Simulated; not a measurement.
# Timings for Mg3S4: PBE, RPA@PBE and more

Mg3S4 has 7 atoms, and is taken here with a charge of −1 and with spin multiplicity 2. A run at the RPA@PBE/def2-TZVPD level (289 basis functions) needed 23 s, on 4 threads of an Arm Neoverse V2, building on an earlier run. Every run below took under five minutes.

Neighbour distances: S–S 2.17 to 2.19 Å, Mg–S 2.33 to 2.63 Å, Mg–Mg 3.11 Å. Single points, computed with an electronic-structure code. Settings: def2-TZVPD (289 functions); unrestricted; no search from other starts; started from an earlier run. Each one ran with 4 threads of an Arm Neoverse V2.

| Method | Energy (hartree) | Correlation energy (hartree) | Wall time | Notes |
| --- | --- | --- | --- | --- |
| PBE-D4 | −2192.29219 | – | 14 s | also forces |
| B97M-V | −2192.77401 | – | 47 s |  |
| r²SCAN-D4 | −2193.14080 | – | 34 s |  |
| HF | −2189.24013 | – | 89 s |  |
| PBE0-D4 | −2192.46281 | – | 23 s |  |
| MP2 | −2190.50786 | −1.26770 | 23 s | 23 frozen orbitals |
| RPA@PBE | −2191.20450 | −2.05987 | 23 s | 23 frozen orbitals |

No ratio to PBE-D4 is drawn for the higher levels, since the runs differ in settings. ⟨S²⟩ of the unrestricted determinant reaches 1.07, against 0.75 for a pure spin state.

The RPA@PBE run was launched with `dft run in.yaml --threads 4 --pin off --events-out ev --progress --plain --max-ram 4787MiB`.

Each time is the wall time of a single run on a shared host, where other jobs can slow it. The program was a development build of December 2026, and later builds may differ in speed. The results hold for the settings shown, and need not be converged.
